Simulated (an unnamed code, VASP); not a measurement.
# BaPd2O3 at 2 levels of theory: results, times and hardware

The system is a crystal of composition BaPd2O3. A relaxation of cell and atoms at the r²SCAN+rVV10 level (6 atoms, 12×12×4 k mesh) took 65 min in VASP, with 1 MPI rank on an AMD EPYC (Zen 5).

Starting cell: 6 atoms, space group P-3m1, edges of 3.518, 3.518 and 7.330 Å, angles of 90°, 90° and 120°, 13.09 Å³ per atom. Relaxation of cell and atoms, computed with VASP 6.6.1. Settings: plane waves to 660 eV with PAW (Ba_sv, O, Pd); a 12×12×4 k mesh; no spin polarisation. r²SCAN+rVV10 took 65 min with 1 MPI rank on an AMD EPYC (Zen 5). Result: relaxed volume 13.51 Å³/atom, no gap.

The time of r²SCAN+rVV10 includes a first relaxation with PBE, which took 12 min.

Starting cell: 6 atoms, space group P-3m1, edges of 3.522, 3.522 and 8.622 Å, angles of 90°, 90° and 120°, 15.44 Å³ per atom. Relaxation of cell and atoms, run with the unnamed code. Settings: plane waves to 420 eV with PAW; a 9×9×4 k mesh; no spin polarisation; PBEsol. Result: relaxed volume 13.09 Å³/atom, no gap.

Each step of the r²SCAN+rVV10 run was launched with `mpirun -np 1 vasp_std > vasp.out`.

Each time is the wall time of a single run on a host shared with other jobs, which makes it rough. Results belong to these settings; their convergence is not shown here.
